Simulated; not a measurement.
Timings for C2H10BNSi: BLYP, CCSD(T) and more

C2H10BNSi (SMILES BN[SiH](C)C) has 15 atoms, and is taken here as neutral and with spin multiplicity 1. A run at the CCSD(T)/def2-TZVPP level (306 basis functions) took 12 min, on 4 threads of an Arm Neoverse V2.

Neighbour distances include: Si–N 1.76 Å, Si–C 1.86 to 1.87 Å, B–N 1.40 Å, Si–H 1.49 Å. Single points, run with an electronic-structure code. Each run used 4 threads of an Arm Neoverse V2.

Method      Basis                       Energy (hartree)  Correlation energy (hartree)  HOMO–LUMO gap (eV)  Dipole (D)  Wall time  Notes
BLYP-D4     def2-TZVPP (306 functions)  −451.40568        –                             5.91                –           2.4 s
revPBE-D4   def2-TZVPP (306 functions)  −451.39241        –                             5.95                –           2.2 s
B97M-V      def2-TZVPP (306 functions)  −451.40963        –                             6.48                –           9.5 s
r²SCAN-D4   def2-TZVPP (306 functions)  −451.35196        –                             6.53                1.59        8.5 s      also forces
HSE06-D4    def2-TZVPP (306 functions)  −451.14096        –                             7.33                –           3.5 s
PBE0-D4     def2-TZVPP (306 functions)  −451.15871        –                             8.11                –           3.3 s
r²SCANh-D4  def2-TZVPP (306 functions)  −451.34573        –                             7.33                –           4.8 s
B2PLYP      def2-TZVPP (306 functions)  −451.20572        –                             –                   –           6.0 s      9 frozen orbitals
MP2         def2-QZVPP (598 functions)  −450.65340        −0.85157                      –                   –           29 s       9 frozen orbitals
RPA@PBE     def2-TZVPP (306 functions)  −451.11780        −1.38675                      –                   –           6.5 s      9 frozen orbitals
CCSD(T)     def2-TZVPP (306 functions)  −450.67559        −0.89094                      –                   –           12 min     9 frozen orbitals

With matching settings and hardware, B2PLYP/def2-TZVPP took about 2.5 times as long as BLYP-D4/def2-TZVPP, RPA@PBE/def2-TZVPP about 2.7 times and CCSD(T)/def2-TZVPP about 310 times. No ratio to BLYP-D4/def2-TZVPP is drawn for r²SCAN-D4/def2-TZVPP or MP2/def2-QZVPP, since the runs differ in settings.

The CCSD(T)/def2-TZVPP run was launched with:
    dft run in.yaml --threads 4 --pin off --events-out ev --progress --plain --max-ram 10444MiB

Each time is the wall time of a single run on a shared host, where other jobs can slow it. The times of the program are those of a development build of December 2026. Unless noted, its times include a search for a lower state from other starts. Results belong to these settings; their convergence is not shown here.
